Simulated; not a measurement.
# How long does PBE0 take for C21H18N2?

C21H18N2 has 41 atoms, and is taken here with a charge of −1 and with spin multiplicity 2. A run at the PBE0-D4/def2-TZVP level (821 basis functions) needed 9.0 s, on one NVIDIA H100 GPU and 2 threads of an AMD EPYC 7R13 (Zen 3). Every run below took under a minute.

Neighbour distances: C–N 1.17 to 1.45 Å, C–C 1.39 to 1.48 Å, C–H 1.10 to 1.11 Å. Single points, computed with an electronic-structure code. Settings: def2-TZVP (821 functions); unrestricted; no search from other starts; density fitting. Hardware for each run: one NVIDIA H100 GPU and 2 threads of an AMD EPYC 7R13 (Zen 3).

| Method | Energy (hartree) | Wall time | Notes |
| --- | --- | --- | --- |
| PBE-D4 | −919.80401 | 11 s | started from an earlier run |
| PBE0-D4 | −919.86200 | 9.0 s |  |

No ratio is drawn from the two times, since the runs differ in settings. The highest filled level lies above zero in at least one run, where the extra charge is then held only by the finite basis.

The PBE0-D4 run was launched with `dft run in.yaml --threads 2 --pin off --events-out ev --progress --plain --max-ram 22528MiB --backend cuda --devices 0, --max-vram 18GiB`.

Times are wall-clock times, each measured once on a shared host, where other jobs can slow it. Other jobs may have used the GPU too. The program was a development build of December 2026, and later builds may differ in speed. Results belong to these settings; their convergence is not shown here.
